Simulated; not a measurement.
C7H9CoGeO4: results and run times by method

C7H9CoGeO4 has 22 atoms, and is taken here with a charge of −1 and with spin multiplicity 2. A run at the B2PLYP/def2-TZVP level (488 basis functions) took 10 s, on one NVIDIA H100 GPU and 2 threads of an AMD EPYC 7R13 (Zen 3), building on an earlier run. Every run below took under a minute.

Neighbour distances include: Co–Ge 2.46 Å, Ge–C 1.96 Å, Co–C 1.77 to 1.78 Å, C–O 1.15 Å. Single points, computed with an electronic-structure code. Settings: def2-TZVP (488 functions); unrestricted; no search from other starts; density fitting. Hardware for each run: one NVIDIA H100 GPU and 2 threads of an AMD EPYC 7R13 (Zen 3).

Method     Energy (hartree)  Wall time  Notes
PBE-D4     −4032.08174       4.5 s      started from an earlier run
r²SCAN-D4  −4032.93103       6.0 s      started from an earlier run
HSE06-D4   −4032.02899       5.5 s      started from an earlier run
PBE0-D4    −4032.06323       7.0 s
ωB97X-V    −4032.66040       9.5 s      started from an earlier run
B2PLYP     −4032.25465       10 s       25 frozen orbitals; started from an earlier run

No ratio to PBE-D4 is drawn for the higher levels, because of different settings or a start from an earlier run. The highest filled level lies above zero in at least one run, where the extra charge is then held only by the finite basis. ⟨S²⟩ of the unrestricted determinant reaches 1.14, against 0.75 for a pure spin state.

The B2PLYP run was launched with:
    dft run in.yaml --threads 2 --pin off --events-out ev --progress --plain --max-ram 22528MiB --backend cuda --devices 0, --max-vram 18GiB

Times are wall-clock times, each measured once on a host shared with other jobs, which makes it rough. Other jobs may have used the GPU too. The program was a development build of December 2026, and later builds may differ in speed. Results belong to these settings; their convergence is not shown here.
